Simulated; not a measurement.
BNH5Br at 12 levels of theory: results, times and hardware

BNH5Br has 8 atoms, and is taken here as neutral and with spin multiplicity 1. A run at the CCSD(T)/def2-TZVPP level (180 basis functions) took 11 s, on 4 threads of an Intel Xeon 6975P-C (Granite Rapids). Every run below took under a minute.

Neighbour distances: B–Br 2.03 Å, B–N 1.62 Å, N–H 1.02 Å, B–H 1.20 Å. The geometry need not be a minimum. Single points, computed with an electronic-structure code. Each run used 4 threads of an Intel Xeon 6975P-C (Granite Rapids).

Method     Basis                       Energy (hartree)  Correlation energy (hartree)  HOMO–LUMO gap (eV)  Wall time  Notes
LDA        def2-TZVPP (180 functions)  −2652.52144       –                             –                   0.40 s
PBE-D4     def2-TZVPP (180 functions)  −2656.35264       –                             –                   0.60 s
B97M-V     def2-TZVPP (180 functions)  −2656.39078       –                             –                   2.2 s
r²SCAN-D4  def2-TZVPP (180 functions)  −2656.78957       –                             –                   1.1 s
HF         STO-3G (33 functions)       −2625.73585       –                             –                   0.10 s
B3LYP-D4   def2-TZVPP (180 functions)  −2656.90106       –                             –                   0.90 s
PBE0-D4    def2-TZVPP (180 functions)  −2656.45825       –                             6.70                0.85 s
ωB97M-V    def2-TZVPP (180 functions)  −2656.66251       –                             –                   2.1 s
B2PLYP     def2-TZVPP (180 functions)  −2656.39635       –                             –                   1.5 s      11 frozen orbitals
MP2        def2-QZVPP (353 functions)  −2655.57264       −0.97162                      –                   6.0 s      11 frozen orbitals
RPA@PBE    def2-TZVPP (180 functions)  −2655.52495       −1.01089                      –                   1.3 s      11 frozen orbitals
CCSD(T)    def2-TZVPP (180 functions)  −2655.22848       −0.68086                      –                   11 s       11 frozen orbitals

On like hardware and at like settings, B2PLYP/def2-TZVPP took about 0.68 times as long as B97M-V/def2-TZVPP, RPA@PBE/def2-TZVPP about 0.59 times and CCSD(T)/def2-TZVPP about 4.8 times. A ratio under one can come from fewer iterations or a quieter host. No ratio to B97M-V/def2-TZVPP is drawn for B3LYP-D4/def2-TZVPP, PBE0-D4/def2-TZVPP or MP2/def2-QZVPP, because of different settings or a very short run.

The CCSD(T)/def2-TZVPP run was launched with:
    dft run in.yaml --threads 4 --pin off --events-out ev --progress --plain --max-ram 9574MiB

Times are wall-clock times, each measured once on a host shared with other jobs, which makes it rough. The times of the program are those of a development build of December 2026. Unless noted, its times include a search for a lower state from other starts. Results belong to these settings; their convergence is not shown here.
